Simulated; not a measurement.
# C2H3IO2Si at 2 levels of theory: results, times and hardware

C2H3IO2Si has 9 atoms, and is taken here with a charge of −1 and with spin multiplicity 2. A run at the B3LYP-D4/x2c-TZVPPall level (268 basis functions) needed 1.8 min, on 4 threads of an Arm Neoverse V1.

Neighbour distances include: C–I 2.12 Å, Si–O 1.67 Å, Si–C 1.83 Å, C–O 1.20 to 1.44 Å. Single points with forces, run with an electronic-structure code. Settings: unrestricted. Each run used 4 threads of an Arm Neoverse V1.
- revPBE (ANO-RCC-VTZP, 264 functions): 50 s; energy −7634.14768 hartree
- B3LYP-D4 (x2c-TZVPPall, 268 functions): 1.8 min; energy −7634.68242 hartree

No ratio is drawn from the two times, since the runs differ in settings.

The B3LYP-D4/x2c-TZVPPall run was launched with `dft run in.yaml --threads 4 --pin off --events-out ev --progress --plain --max-ram 10444MiB`.

Times are wall-clock times, each measured once on a shared host, where other jobs can slow it. The times of the program are those of a development build of December 2026. Unless noted, its times include a search for a lower state from other starts. Results belong to these settings; their convergence is not shown here.
